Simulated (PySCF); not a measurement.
# C7H6F2: results and run times by method

C7H6F2 (SMILES FC(F)c1ccccc1) has 15 atoms, and is taken here as neutral and with spin multiplicity 1. An NMR calculation at the PBE0/pcSseg-2 level (408 basis functions) took 3.7 min in PySCF, on 2 threads of an Intel Xeon at 2.5 GHz.

Neighbour distances: C–F 1.36 Å, C–C 1.38 to 1.49 Å, C–H 1.08 to 1.09 Å. NMR calculations, run with PySCF 2.14.0 (with in-house routines). Settings: pcSseg-2 (408 functions); density fitting. Hardware for each run: 2 threads of an Intel Xeon at 2.5 GHz.

| Method | Mean C shielding (ppm) | Mean H shielding (ppm) | HOMO–LUMO gap (eV) | Wall time | Notes |
| --- | --- | --- | --- | --- | --- |
| KT3 | 55.9 | 24.22 | 4.97 | 3.5 min |  |
| B97-2 | 50.5 | 24.06 | 6.56 | 2.9 min |  |
| PBE0 | 48.4 | 23.88 | 6.84 | 3.7 min | also field gradients |
| ωB97X-D | 47.2 | 23.98 | 10.35 | 3.8 min |  |

At the same numerical settings on the same kind of machine, ωB97X-D took about 1.1 times as long as KT3. No ratio to KT3 is drawn for PBE0, since the runs differ in settings.

Times are wall-clock times, each measured once on a host shared with other jobs, which makes it rough. Results belong to these settings; their convergence is not shown here.
